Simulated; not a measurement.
# What r²SCAN and B3LYP cost for GeH6O2

GeH6O2 has 9 atoms, and is taken here as neutral and with spin multiplicity 1. A geometry optimisation at the B3LYP/def2-SVP level (90 basis functions) took 39 s, on 2 threads of an Arm Neoverse V2. Every run below took under a minute.

Neighbour distances at the start: Ge–O 1.79 Å, Ge–H 1.54 to 1.55 Å, O–H 0.97 to 0.98 Å. No bond of normal length joins GeH4O and H2O, which come within 1.87 Å. Geometry optimisation, computed with an electronic-structure code. Settings: def2-SVP (90 functions). B3LYP took 39 s on 2 threads of an Arm Neoverse V2. Result: energy −2230.73317 hartree, dipole 2.12 D.

Neighbour distances at the start: Ge–O 1.80 Å, Ge–H 1.53 to 1.55 Å, O–H 0.97 to 0.98 Å. No bond of normal length joins GeH4O and H2O, which come within 1.87 Å. Geometry optimisation, run with an electronic-structure code. Settings: def2-SVP (90 functions). r²SCAN-D4 took 48 s on 2 threads of an Arm Neoverse V1. Result: energy −2230.60019 hartree, dipole 2.11 D.

The B3LYP run was launched with `dft run input.yaml --threads 2 --pin off --max-ram 3072MiB --backend cpu --events-out ev --progress --plain --runs-dir out`.

Each time is the wall time of a single run on a shared host, where other jobs can slow it. The times of the program are those of a development build of December 2026. Unless noted, its times include a search for a lower state from other starts. The results hold for the settings shown, and need not be converged.
